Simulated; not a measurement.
# MgH2O at 7 levels of theory: results, times and hardware

MgH2O has 4 atoms, and is taken here with a charge of +1 and with spin multiplicity 2. A run at the CCSD(T)/def2-QZVPP level (180 basis functions) needed 42 s, on 4 threads of an Arm Neoverse V1. Every run below took under five minutes.

Neighbour distances: Mg–O 1.76 Å, Mg–H 1.69 Å, O–H 0.95 Å. Single points, computed with an electronic-structure code. Settings: unrestricted. Each run used 4 threads of an Arm Neoverse V1.

| Method | Basis | Energy (hartree) | Correlation energy (hartree) | Wall time | Notes |
| --- | --- | --- | --- | --- | --- |
| PBE-D4 | def2-TZVPP (91 functions) | −275.98855 | – | 13 s |  |
| r²SCAN-D4 | def2-TZVPP (91 functions) | −276.12937 | – | 33 s |  |
| B3LYP-D4 | def2-TZVPP (91 functions) | −276.21256 | – | 9.0 s |  |
| PBE0-D4 | def2-TZVPP (91 functions) | −275.99509 | – | 4.2 s |  |
| ωB97M-V | def2-TZVPP (91 functions) | −276.13153 | – | 79 s |  |
| B2PLYP | def2-TZVPP (91 functions) | −276.04873 | – | 25 s | 2 frozen orbitals |
| CCSD(T) | def2-TZVPP (91 functions) | −275.77807 | −0.41879 | 6.0 s | 2 frozen orbitals |
| CCSD(T) | def2-QZVPP (180 functions) | −275.85061 | −0.47796 | 42 s | 2 frozen orbitals |

No ratio to PBE-D4/def2-TZVPP is drawn for the higher levels, because of different settings or searches for a lower state.

The CCSD(T)/def2-QZVPP run was launched with `dft run in.yaml --threads 4 --pin off --events-out ev --progress --plain --max-ram 10444MiB`.

Times are wall-clock times, each measured once on a shared host, where other jobs can slow it. The program was a development build of December 2026, and later builds may differ in speed. Unless noted, its times include a search for a lower state from other starts. The results hold for the settings shown, and need not be converged.
